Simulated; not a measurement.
# BSeO: results and run times by method

BSeO (SMILES [B]O[Se-]) has 3 atoms, and is taken here with a charge of −1 and with spin multiplicity 1. A run at the CCSD(T)/def2-TZVPPD level (134 basis functions) finished in 31 s, on 1 thread of an Intel Xeon at 2.5 GHz (Skylake/Cascade Lake). Every run below took under a minute.

Neighbour distances: Se–O 2.17 Å, B–O 1.19 Å. Single points, run with an electronic-structure code. Each run used 1 thread of an Intel Xeon at 2.5 GHz (Skylake/Cascade Lake).
- r²SCAN-D4 (def2-SVPD, 84 functions; no search from other starts): 2.5 s; energy −2501.20555 hartree
- HF (STO-3G, 28 functions): 0.43 s; energy −2471.57012 hartree

No ratio is drawn from the two times, since the runs differ in settings.

Another geometry was used too. Neighbour distances: Se–O 1.91 Å, B–O 1.25 Å. Single point, computed with an electronic-structure code. Settings: def2-TZVPPD (134 functions). CCSD(T) (11 frozen orbitals) took 31 s on 1 thread of an Intel Xeon at 2.5 GHz (Skylake/Cascade Lake). Result: energy −2500.06370 hartree, correlation energy −0.61799 hartree.

The CCSD(T)/def2-TZVPPD run was launched with `dft run input.yaml --threads 1 --pin off --max-ram 2610MiB --events-out events.jsonl --progress --plain --runs-dir runs`.

Each time is the wall time of a single run on a host shared with other jobs, which makes it rough. The program was a development build of December 2026, and later builds may differ in speed. Unless noted, its times include a search for a lower state from other starts. Results belong to these settings; their convergence is not shown here.
